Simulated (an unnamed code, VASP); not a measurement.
CuSe: results and run times by method

The system is a crystal of composition CuSe. A run at the HSE06 level (2 atoms, 6×6×6 k mesh) finished in VASP, with 1 MPI rank on an AMD EPYC (Zen 5).

Starting cell: 2 atoms, space group Fm-3m, edges of 3.823 Å, angles of 60°, 19.75 Å³ per atom. Relaxations of cell and atoms, run with the unnamed code. Settings: a 6×6×6 k mesh.

Method  Basis        Relaxed volume (Å³/atom)  Gap (eV)  Wall time  Hardware                         Notes
PBE     PAW, 420 eV  17.00                     none      2.8 s      1 thread, AMD EPYC 7R43 (Zen 3)  no spin polarisation
r²SCAN  PAW, 500 eV  16.65                     none      46 s       1 thread, Arm Neoverse V1        spin-polarised; also populations

No cost ratio is given, since the runs differ in hardware and settings.

Another cell: 2 atoms, space group Fm-3m, edges of 3.908 Å, angles of 60°, 21.10 Å³ per atom. Single point with populations and fields on a grid, run with VASP 6.6.1. Settings: plane waves to 520 eV with PAW (Cu, Se); a 6×6×6 k mesh; spin-polarised; HSE06 with 1 MPI rank on an AMD EPYC (Zen 5). Result: no gap, pressure −12.5 GPa, net moment 0.08 μB.

HSE06 includes a first step with PBE.

Each step of the HSE06 run was launched with:
    mpirun -np 1 vasp_std > vasp.out

Times are wall-clock times, each measured once on a host shared with other jobs, which makes it rough. The unnamed code was a development build of December 2026, and later builds may differ in speed. Some runs may not have reached the lowest state. Results belong to these settings; their convergence is not shown here.
